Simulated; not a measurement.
# NaAlSe2: results and run times by method

The system is a crystal of composition NaAlSe2. A run at the HSE06 level (8 atoms, 4×4×4 k mesh) finished in 92 s, on one NVIDIA H100 GPU and 2 threads of an AMD EPYC 7R13 (Zen 3).

Cell: 8 atoms, space group I4_1/amd, edges of 6.731 Å, angles of 131.1°, 131.1° and 71.7°, 21.21 Å³ per atom. Single points with forces, stress and bands on a path, computed with an electronic-structure code. Settings: no spin polarisation.
- PBE (plane waves to 420 eV with PAW; 6×6×6 mesh; also fields on a grid): 10 s on 2 threads of an AMD EPYC 7R13 (Zen 3); gap 1.36 eV, pressure 1.5 GPa, largest force 0.080 eV/Å
- r²SCAN (plane waves to 500 eV with PAW; 6×6×6 mesh; also fields on a grid): 14 s on 2 threads of an AMD EPYC 7R13 (Zen 3); gap 1.78 eV, pressure 0.0 GPa, largest force 0.000 eV/Å
- HSE06 (plane waves to 420 eV with PAW; 4×4×4 mesh): 92 s on one NVIDIA H100 GPU and 2 threads of an AMD EPYC 7R13 (Zen 3); gap 2.13 eV, pressure −0.2 GPa, largest force 0.099 eV/Å
- PBE0 (plane waves to 420 eV with PAW; 4×4×4 mesh; also fields on a grid): 2.6 min on one NVIDIA H100 GPU and 2 threads of an AMD EPYC 7R13 (Zen 3); gap 2.80 eV, pressure −0.2 GPa, largest force 0.103 eV/Å

No ratio to PBE is drawn for r²SCAN, HSE06 or PBE0, since the runs differ in hardware or settings.

Starting cell: 8 atoms, space group I4_1/amd, edges of 6.822 Å, angles of 131.4°, 131.4° and 71.2°, 21.85 Å³ per atom. Relaxation of cell and atoms, computed with an electronic-structure code. Further output: fields on a grid. Settings: plane waves to 500 eV with PAW; a 6×6×6 k mesh; no spin polarisation. r²SCAN took 56 s on 2 threads of an AMD EPYC 7R13 (Zen 3). Result: relaxed volume 21.21 Å³/atom, gap 1.78 eV.

The r²SCAN (relaxation) run was launched with `dft run input.yaml --threads 2 --pin off --max-ram 20275MiB --backend cpu --events-out ev --progress --plain --runs-dir out`.

Each time is the wall time of a single run on a host shared with other jobs, which makes it rough. Other jobs may have used the GPU too. The times of the program are those of a development build of December 2026. Gaps are read on the k mesh, which can miss the band edges. Results belong to these settings; their convergence is not shown here.
